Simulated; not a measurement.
# The cost of calculations on CoPdAs

The system is a crystal of composition CoPdAs. A run at the r²SCAN level (6 atoms, 6×6×4 k mesh) needed 98 s, on 1 thread of an Arm Neoverse V2. Every run below took under five minutes.

Cell: 6 atoms, space group P4/nmm, edges of 3.731, 3.731 and 6.309 Å, angles of 90°, 14.64 Å³ per atom. Single points with forces and stress, run with an electronic-structure code. Settings: spin-polarised.

| Method | Basis | k mesh | Gap (eV) | Pressure (GPa) | Largest force (eV/Å) | Net moment (μB) | Wall time | Hardware | Notes |
| --- | --- | --- | --- | --- | --- | --- | --- | --- | --- |
| PBE | PAW, 420 eV | 7×7×4 | none | −2.0 | 0.017 | 0.00 | 43 s | 2 threads, Intel Xeon at 2.5 GHz (Skylake/Cascade Lake) | also fields on a grid |
| r²SCAN | PAW, 500 eV | 6×6×4 | none | 2.4 | 0.639 | 3.36 | 98 s | 1 thread, Arm Neoverse V2 | also populations |

No ratio is drawn from the two times, since the runs differ in hardware and settings.

The r²SCAN run was launched with `dft run input.yaml --threads 1 --pin off --max-ram 2560MiB --backend cpu --events-out ev --progress --plain --runs-dir out`.

Times are wall-clock times, each measured once on a host shared with other jobs, which makes it rough. The times of the program are those of a development build of December 2026. With spin, its times can include a search for a lower state. Some runs may not have reached the lowest state. Results belong to these settings; their convergence is not shown here.
